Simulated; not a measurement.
# SiS at 10 levels of theory: results, times and hardware

SiS has 2 atoms, and is taken here with a charge of +1 and with spin multiplicity 6, which need not be its ground state. A run at the CCSD(T)/def2-QZVPP level (140 basis functions) needed 6.0 s, on 4 threads of an Arm Neoverse V2.

Neighbour distances: Si–S 2.14 Å. Single points, computed with an electronic-structure code. Settings: def2-QZVPP (140 functions); unrestricted.

| Method | Energy (hartree) | Correlation energy (hartree) | Wall time | Hardware | Notes |
| --- | --- | --- | --- | --- | --- |
| BLYP | −687.14617 | – | 2.8 s | 1 thread, Arm Neoverse V2 |  |
| PBE | −686.82691 | – | 2.4 s | 1 thread, Arm Neoverse V2 |  |
| B97M-V | −686.95572 | – | 8.5 s | 1 thread, Arm Neoverse V2 |  |
| r²SCAN | −687.09702 | – | 6.5 s | 1 thread, Arm Neoverse V2 |  |
| HF | −686.04183 | – | 2.4 s | 1 thread, Arm Neoverse V2 |  |
| B3LYP | −687.17108 | – | 3.5 s | 1 thread, Arm Neoverse V2 |  |
| PBE0 | −686.88628 | – | 3.2 s | 1 thread, Arm Neoverse V2 |  |
| ωB97M-V | −687.09036 | – | 10 s | 1 thread, Arm Neoverse V2 |  |
| B2PLYP | −686.89847 | – | 5.5 s | 1 thread, Arm Neoverse V2 | 10 frozen orbitals |
| CCSD(T) | −686.24070 | −0.19886 | 6.0 s | 4 threads, Arm Neoverse V2 | 10 frozen orbitals |

No ratio to PBE is drawn for the higher levels, because of different hardware or searches for a lower state.

The CCSD(T) run was launched with `dft run in.yaml --threads 4 --pin off --events-out ev --progress --plain --max-ram 9574MiB`.

Times are wall-clock times, each measured once on a host shared with other jobs, which makes it rough. The program was a development build of December 2026, and later builds may differ in speed. Unless noted, its times include a search for a lower state from other starts. The results hold for the settings shown, and need not be converged.
